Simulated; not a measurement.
Ba6In2NF: results and run times by method

The system is a crystal of composition Ba6In2NF. A run at the r²SCAN level (10 atoms, 4×4×4 k mesh) needed 46 s, on 2 threads of an Arm Neoverse V1. Every run below took under a minute.

Cell: 10 atoms, space group Fm-3m, edges of 7.971 Å, angles of 60°, 35.81 Å³ per atom. Single points with forces, stress, Bader charges and fields on a grid, computed with an electronic-structure code. Settings: plane waves to 500 eV with PAW; a 4×4×4 k mesh; no spin polarisation. Hardware for each run: 2 threads of an Arm Neoverse V1.

Method  Gap (eV)  Pressure (GPa)  Largest force (eV/Å)  Wall time
PBE     none      −0.6            0.131                 39 s
r²SCAN  none      −1.0            0.115                 46 s

No ratio is drawn from the two times, since the runs differ in settings.

The r²SCAN run was launched with:
    dft run input.yaml --threads 2 --pin off --max-ram 4096MiB --backend cpu --events-out ev --progress --plain --runs-dir out

Times are wall-clock times, each measured once on a shared host, where other jobs can slow it. The times of the program are those of a development build of December 2026. The results hold for the settings shown, and need not be converged.
